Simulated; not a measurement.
# Timings for LiTaO3: PBE, HSE06 and more

The system is a crystal of composition LiTaO3. A run at the HSE06 level (10 atoms, 4×4×4 k mesh) took 66 s, on one NVIDIA H100 GPU and 2 threads of an AMD EPYC 7R13 (Zen 3). Every run below took under five minutes.

Cell: 10 atoms, space group R-3, edges of 5.621 Å, angles of 55.2°, 11.17 Å³ per atom. Single points with forces, stress and bands on a path, computed with an electronic-structure code. Settings: no spin polarisation.

| Method | Basis | k mesh | Gap (eV) | Pressure (GPa) | Largest force (eV/Å) | Wall time | Hardware | Notes |
| --- | --- | --- | --- | --- | --- | --- | --- | --- |
| PBE | PAW, 420 eV | 6×6×6 | 4.56 | 5.0 | 0.363 | 6.4 s | 2 threads, AMD EPYC 7R13 (Zen 3) |  |
| r²SCAN | PAW, 500 eV | 6×6×6 | 5.01 | 0.0 | 0.000 | 9.6 s | 2 threads, AMD EPYC 7R13 (Zen 3) | also fields on a grid |
| HSE06 | PAW, 420 eV | 4×4×4 | 6.13 | −0.9 | 0.217 | 66 s | 1 × NVIDIA H100 + 2 threads, AMD EPYC 7R13 (Zen 3) |  |
| PBE0 | PAW, 420 eV | 4×4×4 | 6.90 | −0.8 | 0.209 | 59 s | 1 × NVIDIA H100 + 2 threads, AMD EPYC 7R13 (Zen 3) | also fields on a grid |

No ratio to PBE is drawn for r²SCAN, HSE06 or PBE0, since the runs differ in hardware or settings.

Starting cell: 10 atoms, space group R-3, edges of 5.703 Å, angles of 54.9°, 11.55 Å³ per atom. Relaxation of cell and atoms, run with an electronic-structure code. Settings: plane waves to 500 eV with PAW; a 6×6×6 k mesh; no spin polarisation. r²SCAN took 53 s on 2 threads of an AMD EPYC 7R13 (Zen 3). Result: relaxed volume 11.17 Å³/atom, gap 5.01 eV.

The r²SCAN (relaxation) run was launched with `dft run input.yaml --threads 2 --pin off --max-ram 29491MiB --backend cpu --events-out ev --progress --plain --runs-dir out`.

Each time is the wall time of a single run on a host shared with other jobs, which makes it rough. Other jobs may have used the GPU too. The times of the program are those of a development build of December 2026. Gaps are read on the k mesh, which can miss the band edges. The results hold for the settings shown, and need not be converged.
